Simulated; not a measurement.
# The cost of calculations on Si2NF3

Si2NF3 (SMILES N#[Si][Si](F)(F)F) has 6 atoms, and is taken here as neutral and with spin multiplicity 1. A run at the r²SCAN-D4/def2-SVP level (92 basis functions) finished in 1.9 s, on 2 threads of an Intel Xeon Platinum 8259CL (Cascade Lake).

Neighbour distances: Si–Si 2.27 Å, Si–F 1.59 Å, Si–N 1.56 Å. Single points, run with an electronic-structure code. Hardware for each run: 2 threads of an Intel Xeon Platinum 8259CL (Cascade Lake).
- r²SCAN-D4 (def2-SVP, 92 functions; no search from other starts): 1.9 s; energy −932.66299 hartree, HOMO–LUMO gap 3.76 eV
- HF (STO-3G, 38 functions): 0.53 s; energy −918.97201 hartree

No cost ratio is given, since the runs differ in settings.

The r²SCAN-D4/def2-SVP run was launched with `dft run input.yaml --threads 2 --pin off --max-ram 4350MiB --events-out events.jsonl --progress --plain --runs-dir runs`.

Times are wall-clock times, each measured once on a host shared with other jobs, which makes it rough. The program was a development build of December 2026, and later builds may differ in speed. Unless noted, its times include a search for a lower state from other starts. The results hold for the settings shown, and need not be converged.
